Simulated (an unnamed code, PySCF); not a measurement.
# Timings for CH6FGaSi: LDA, CCSD(T) and more

CH6FGaSi (SMILES C[SiH](F)[GaH2]) has 10 atoms, and is taken here as neutral and with spin multiplicity 1. A run at the CCSD(T)/def2-TZVPP level (236 basis functions) finished in 2.3 min in the unnamed code, on 4 threads of an Arm Neoverse V1.

Neighbour distances include: Ga–Si 2.42 Å, Si–F 1.61 Å, Si–C 1.87 Å, Ga–H 1.57 to 1.58 Å. Single points, run with the unnamed code. Hardware for each run: 4 threads of an Arm Neoverse V1.

| Method | Basis | Energy (hartree) | Correlation energy (hartree) | HOMO–LUMO gap (eV) | Dipole (D) | Wall time | Notes |
| --- | --- | --- | --- | --- | --- | --- | --- |
| LDA | def2-TZVPP (236 functions) | −2350.79223 | – | 3.15 | – | 1.2 s |  |
| BLYP-D4 | def2-TZVPP (236 functions) | −2356.07260 | – | 3.25 | – | 2.1 s |  |
| B97M-V | def2-TZVPP (236 functions) | −2355.55621 | – | 3.66 | – | 9.5 s |  |
| r²SCAN-D4 | def2-TZVPP (236 functions) | −2355.92646 | – | 3.78 | 1.54 | 4.7 s | also forces |
| HSE06-D4 | def2-TZVPP (236 functions) | −2355.49682 | – | 4.44 | – | 3.4 s |  |
| PBE0-D4 | def2-TZVPP (236 functions) | −2355.51149 | – | 5.20 | – | 3.0 s |  |
| ωB97X-V | def2-TZVPP (236 functions) | −2355.76215 | – | 9.38 | – | 8.5 s |  |
| PBE-QIDH | def2-TZVPP (236 functions) | −2355.06718 | – | – | – | 5.5 s | 16 frozen orbitals |
| MP2 | def2-QZVPP (453 functions) | −2354.24102 | −1.07323 | – | – | 21 s | 16 frozen orbitals |
| RPA@PBE | def2-TZVPP (236 functions) | −2354.32700 | −1.28489 | – | – | 4.4 s | 16 frozen orbitals |
| CCSD(T) | def2-TZVPP (236 functions) | −2353.95424 | −0.84311 | – | – | 2.3 min | 16 frozen orbitals |

On like hardware and at like settings, PBE-QIDH/def2-TZVPP took about 4.4 times as long as LDA/def2-TZVPP, RPA@PBE/def2-TZVPP about 3.5 times and CCSD(T)/def2-TZVPP about 110 times. No ratio to LDA/def2-TZVPP is drawn for r²SCAN-D4/def2-TZVPP or MP2/def2-QZVPP, since the runs differ in settings.

Another geometry was used too. Neighbour distances include: Ga–Si 2.41 Å, Si–F 1.63 Å, Si–C 1.91 Å, Ga–H 1.62 Å. Single points with forces, run with PySCF 2.14.0. Each run used 1 thread of an Intel Xeon at 2.7 GHz.

| Method | Basis | Energy (hartree) | HOMO–LUMO gap (eV) | Dipole (D) |
| --- | --- | --- | --- | --- |
| SVWN5 | def2-TZVP (183 functions) | −2350.80632 | 3.27 | 1.82 |
| TPSS | 6-31G* (90 functions) | −2355.67511 | 3.71 | 1.80 |
| ωB97X | def2-TZVP (183 functions) | −2356.03372 | 9.51 | 1.86 |

The CCSD(T)/def2-TZVPP run was launched with `dft run in.yaml --threads 4 --pin off --events-out ev --progress --plain --max-ram 10444MiB`.

Times are wall-clock times, each measured once on a host shared with other jobs, which makes it rough. The times of the unnamed code are those of a development build of December 2026. Unless noted, its times include a search for a lower state from other starts. The results hold for the settings shown, and need not be converged.
